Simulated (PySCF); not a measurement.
# How long does B3LYP take for C6H4FN3?

C6H4FN3 (SMILES N#CC(C#N)(C#N)CCF) has 14 atoms, and is taken here as neutral and with spin multiplicity 1. A run at the B3LYP/def2-SVP level (160 basis functions) took 19 s in PySCF, on 1 thread of an Arm Neoverse N1. Every run below took under a minute.

Neighbour distances: C–F 1.37 Å, C–N 1.14 Å, C–C 1.46 to 1.55 Å, C–H 1.09 to 1.10 Å. Single point, computed with PySCF 2.14.0 (with in-house routines). Settings: def2-SVP (160 functions); density fitting; continuum solvent, tetrahydrofuran. B3LYP took 19 s on 1 thread of an Arm Neoverse N1. Result: energy −494.68029 hartree, HOMO–LUMO gap 8.51 eV, dipole 2.79 D.

The geometry is the same as above. NMR calculation, run with PySCF 2.14.0 (with in-house routines). Settings: pcSseg-1 (190 functions); density fitting; continuum solvent, tetrahydrofuran. KT2 took 34 s on 1 thread of an Arm Neoverse N1. Result: mean C shielding 108.7 ppm, mean H shielding 27.39 ppm, HOMO–LUMO gap 6.28 eV.

Each time is the wall time of a single run on a shared host, where other jobs can slow it. The results hold for the settings shown, and need not be converged.
